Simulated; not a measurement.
# Al2Cl2F4 at 2 levels of theory: results, times and hardware

Al2Cl2F4 has 8 atoms, and is taken here as neutral and with spin multiplicity 3, which need not be its ground state. A run at the PBE0/def2-SVPD level (194 basis functions) took 50 s, on 2 threads of an Arm Neoverse V1.

Neighbour distances: Al–Cl 2.07 Å, Al–Al 2.79 Å, Al–F 1.64 to 1.83 Å. Single point, run with an electronic-structure code. Settings: def2-SVPD (194 functions); unrestricted. PBE0 took 50 s on 2 threads of an Arm Neoverse V1. Result: energy −1803.26384 hartree.

Another geometry was used too. Neighbour distances: Al–Cl 2.00 to 2.01 Å, Al–Al 2.83 Å, Al–F 1.63 to 1.93 Å. Single point, run with an electronic-structure code. Settings: def2-SVP (128 functions); unrestricted; no search from other starts. r²SCAN-D4 took 8.7 s on 2 threads of an Arm Neoverse V1. Result: energy −1803.85808 hartree.

The PBE0/def2-SVPD run was launched with `dft run input.yaml --threads 2 --pin off --max-ram 6090MiB --events-out events.jsonl --progress --plain --runs-dir runs`.

Each time is the wall time of a single run on a host shared with other jobs, which makes it rough. The times of the program are those of a development build of December 2026. Unless noted, its times include a search for a lower state from other starts. Results belong to these settings; their convergence is not shown here.
